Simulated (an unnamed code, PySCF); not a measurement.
# CH3F2GaS at 14 levels of theory: results, times and hardware

CH3F2GaS (SMILES C[S][Ga]([F])[F]) has 8 atoms, and is taken here as neutral and with spin multiplicity 1. A run at the CCSD(T)/def2-TZVPP level (225 basis functions) took 2.8 min in the unnamed code, on 4 threads of an Arm Neoverse V2.

Neighbour distances: Ga–S 2.16 Å, Ga–F 1.74 Å, C–S 1.82 Å, C–H 1.09 Å. Single points, computed with the unnamed code. Each run used 4 threads of an Arm Neoverse V2.

| Method | Basis | Energy (hartree) | Correlation energy (hartree) | HOMO–LUMO gap (eV) | Dipole (D) | Wall time | Notes |
| --- | --- | --- | --- | --- | --- | --- | --- |
| LDA | def2-TZVPP (225 functions) | −2556.84579 | – | 4.07 | – | 1.2 s |  |
| BLYP-D4 | def2-TZVPP (225 functions) | −2562.93269 | – | 4.12 | – | 2.0 s |  |
| B97M-V | def2-TZVPP (225 functions) | −2562.34253 | – | 4.75 | – | 8.5 s |  |
| r²SCAN-D4 | def2-TZVPP (225 functions) | −2562.74670 | – | 4.82 | 3.15 | 5.0 s | also forces |
| CAM-B3LYP-D4 | def2-TZVPP (225 functions) | −2562.95433 | – | 8.69 | – | 3.6 s |  |
| HSE06-D4 | def2-TZVPP (225 functions) | −2562.24172 | – | 5.66 | – | 3.5 s |  |
| PBE0-D4 | def2-TZVPP (225 functions) | −2562.26003 | – | 6.43 | – | 3.3 s |  |
| B2PLYP | def2-TZVPP (225 functions) | −2562.25673 | – | – | – | 6.0 s | 17 frozen orbitals |
| MP2 | def2-QZVPP (420 functions) | −2560.97281 | −1.39208 | – | – | 20 s | 17 frozen orbitals |
| RPA@PBE | def2-TZVPP (225 functions) | −2561.08736 | −1.65494 | – | – | 4.7 s | 17 frozen orbitals |
| CCSD(T) | def2-TZVPP (225 functions) | −2560.64495 | −1.12752 | – | – | 2.8 min | 17 frozen orbitals |

With matching settings and hardware, B2PLYP/def2-TZVPP took about 5.0 times as long as LDA/def2-TZVPP, RPA@PBE/def2-TZVPP about 3.9 times and CCSD(T)/def2-TZVPP about 140 times. No ratio to LDA/def2-TZVPP is drawn for r²SCAN-D4/def2-TZVPP or MP2/def2-QZVPP, since the runs differ in settings.

Another geometry was used too. Neighbour distances: Ga–S 2.23 Å, Ga–F 1.76 to 1.77 Å, C–S 1.83 Å, C–H 1.09 Å. Single points, computed with PySCF 2.14.0. Each one ran with 1 thread of an Intel Xeon at 2.7 GHz.

| Method | Basis | Energy (hartree) | Correlation energy (hartree) | HOMO–LUMO gap (eV) | Dipole (D) | Notes |
| --- | --- | --- | --- | --- | --- | --- |
| TPSS | def2-SVP (107 functions) | −2562.23879 | – | 4.07 | 2.70 | also forces |
| HF | def2-SVP (107 functions) | −2558.82515 | – | 12.28 | 2.92 | also forces |
| PBE0 | def2-SVP (107 functions) | −2561.56918 | – | 6.00 | 2.83 | also forces |
| B2PLYP | pcseg-1 (102 functions) | −2561.71669 | – | – | – | 17 frozen orbitals |
| MP2 | 6-31G (73 functions) | −2559.56473 | −0.59975 | – | – | 17 frozen orbitals; also forces |

The CCSD(T)/def2-TZVPP run was launched with `dft run in.yaml --threads 4 --pin off --events-out ev --progress --plain --max-ram 10444MiB`.

Each time is the wall time of a single run on a host shared with other jobs, which makes it rough. The times of the unnamed code are those of a development build of December 2026. Unless noted, its times include a search for a lower state from other starts. The results hold for the settings shown, and need not be converged.
